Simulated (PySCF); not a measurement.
# C2H3F3O3S: results and run times by method

C2H3F3O3S (SMILES COS(=O)(=O)C(F)(F)F) has 12 atoms, and is taken here as neutral and with spin multiplicity 1. An NMR calculation at the PBE0/pcSseg-2 level (373 basis functions) finished in 2.7 min in PySCF, on 1 thread of an AMD EPYC 7571.

Neighbour distances include: S–O 1.42 to 1.57 Å, C–S 1.85 Å, C–F 1.32 Å, C–O 1.44 Å. NMR calculations, computed with PySCF 2.14.0 (with in-house routines). Settings: pcSseg-2 (373 functions); density fitting. Each run used 1 thread of an AMD EPYC 7571.

| Method | Mean C shielding (ppm) | Mean H shielding (ppm) | HOMO–LUMO gap (eV) | Wall time | Notes |
| --- | --- | --- | --- | --- | --- |
| KT3 | 92.1 | 27.74 | 7.00 | 3.5 min |  |
| B97-2 | 93.8 | 27.74 | 9.29 | 2.5 min |  |
| PBE0 | 93.9 | 27.63 | 9.59 | 2.7 min | also field gradients |
| ωB97X-D | 93.8 | 27.73 | 13.26 | 3.5 min |  |

At the same numerical settings on the same kind of machine, ωB97X-D took about as long as KT3. No ratio to KT3 is drawn for PBE0, since the runs differ in settings.

Times are wall-clock times, each measured once on a host shared with other jobs, which makes it rough. Results belong to these settings; their convergence is not shown here.
